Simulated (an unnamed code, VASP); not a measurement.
# Timings for Ti24O48: HSE06

The system is a supercell of composition Ti24O48. A run at the HSE06 level (72 atoms, 1×1×1 shifted k mesh) took 82 s in the unnamed code, on one NVIDIA H100 GPU and 2 threads of an AMD EPYC 7R13 (Zen 3).

Cell: 72 atoms, edges of 9.183, 9.183 and 8.817 Å, angles of 90°, 10.33 Å³ per atom. Single point with forces, populations, fields on a grid and analysis of states, computed with the unnamed code. Settings: plane waves to 420 eV with PAW; a 1×1×1 shifted k mesh; no spin polarisation; symmetry off. HSE06 took 82 s on one NVIDIA H100 GPU and 2 threads of an AMD EPYC 7R13 (Zen 3). Result: gap 3.82 eV, largest force 0.465 eV/Å.

Cell: 72 atoms, edges of 9.183, 9.183 and 8.817 Å, angles of 90°, 10.33 Å³ per atom. Its atoms' positions may differ from those above. Single point with forces and stress, run with VASP 6.6.1. Settings: plane waves to 520 eV with PAW (O, Ti_sv); a 1×1×1 shifted k mesh; no spin polarisation; symmetry off; PBEsol. Result: gap 2.24 eV, pressure 3.3 GPa, largest force 0.108 eV/Å.

A busy host probably lengthened the run of PBEsol.

The HSE06 run was launched with `dft run in.yaml --threads 2 --pin off --max-ram 30400MiB --runs-dir r --events-out ev --progress --plain --backend cuda --devices 0, --max-vram 18GiB`.

Each time is the wall time of a single run on a shared host, where other jobs can slow it. Other jobs may have used the GPU too. The times of the unnamed code are those of a development build of December 2026. Gaps lie between the cell's highest filled and lowest empty level on the k mesh. The 1×1×1 mesh is coarse, and a denser one would cost more. Results belong to these settings; their convergence is not shown here.
